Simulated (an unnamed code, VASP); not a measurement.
# Timings for LiAsCl6: PBEsol and r²SCAN

The system is a crystal of composition LiAsCl6. A relaxation of cell and atoms at the r²SCAN+rVV10 level (8 atoms, 6×6×4 k mesh) took 4.3 h in VASP, with 1 MPI rank on an Intel Xeon.

Starting cell: 8 atoms, space group P4/mmm, edges of 4.385, 4.385 and 9.240 Å, angles of 90°, 22.21 Å³ per atom. Relaxation of cell and atoms, computed with VASP 6.6.1. Settings: plane waves to 830 eV with PAW (As, Cl, Li_sv); a 6×6×4 k mesh; no spin polarisation. r²SCAN+rVV10 took 4.3 h with 1 MPI rank on an Intel Xeon. Result: relaxed volume 22.39 Å³/atom, no gap.

The time of r²SCAN+rVV10 includes a first relaxation with PBE, which took 48 min.

Starting cell: 8 atoms, space group P4/mmm, edges of 4.532, 4.532 and 10.091 Å, angles of 90°, 25.91 Å³ per atom. Relaxation of cell and atoms, computed with the unnamed code. Settings: plane waves to 420 eV with PAW; a 6×6×2 k mesh; no spin polarisation; PBEsol. Result: relaxed volume 21.46 Å³/atom, no gap.

Each step of the r²SCAN+rVV10 run was launched with `mpirun -np 1 vasp_std > vasp.out`.

Times are wall-clock times, each measured once on a host shared with other jobs, which makes it rough. The results hold for the settings shown, and need not be converged.
